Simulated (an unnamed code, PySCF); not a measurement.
# What MP2 cost for C5H6OS

C5H6OS (SMILES SCc1ccco1) has 13 atoms, and is taken here as neutral and with spin multiplicity 1. A run at the MP2/def2-TZVPP level (312 basis functions) needed 7.5 s in the unnamed code, on 4 threads of an Arm Neoverse V1.

Neighbour distances include: C–S 1.83 Å, C–O 1.35 to 1.36 Å, C–C 1.35 to 1.47 Å, S–H 1.34 Å. NMR calculations, computed with PySCF 2.14.0 (with in-house routines). Settings: pcSseg-2 (343 functions); density fitting. Each one ran with 1 thread of an Arm Neoverse V1.

| Method | Mean C shielding (ppm) | Mean H shielding (ppm) | HOMO–LUMO gap (eV) | Notes |
| --- | --- | --- | --- | --- |
| KT3 | 76.0 | 26.62 | 4.35 |  |
| B97-2 | 71.8 | 26.63 | 6.02 |  |
| PBE0 | 70.5 | 26.49 | 6.32 | also field gradients and fields on a grid |
| ωB97X-D | 69.6 | 26.64 | 9.87 |  |

At the same numerical settings on the same kind of machine, ωB97X-D took about as long as KT3. No ratio to KT3 is drawn for PBE0, since the runs differ in settings.

Another geometry was used too. Neighbour distances include: C–S 1.83 Å, C–O 1.35 Å, C–C 1.36 to 1.48 Å, S–H 1.35 Å. Single points, computed with the unnamed code. Each one ran with 4 threads of an Arm Neoverse V1.

| Method | Basis | Energy (hartree) | Correlation energy (hartree) | Wall time | Notes |
| --- | --- | --- | --- | --- | --- |
| MP2 | def2-TZVPP (312 functions) | −666.51942 | −1.21134 | 7.5 s | 11 frozen orbitals |
| CCSD(T) | def2-SVP (132 functions) | −665.93208 | −1.06507 | 17 s | 11 frozen orbitals |

No cost ratio is given, since the runs differ in settings.

Another geometry was used too. Neighbour distances include: C–S 1.86 Å, C–O 1.34 to 1.35 Å, C–C 1.36 to 1.48 Å, S–H 1.33 Å. Single point, computed with the unnamed code. Settings: def2-SVP (132 functions); no search from other starts. r²SCAN-D4 took 1.8 s on 4 threads of an Arm Neoverse V1. Result: energy −667.02802 hartree.

The MP2/def2-TZVPP run was launched with `dft run input.yaml --threads 4 --pin off --max-ram 7830MiB --events-out events.jsonl --progress --plain --runs-dir runs`.

Each time is the wall time of a single run on a host shared with other jobs, which makes it rough. The times of the unnamed code are those of a development build of December 2026. Unless noted, its times include a search for a lower state from other starts. Results belong to these settings; their convergence is not shown here.
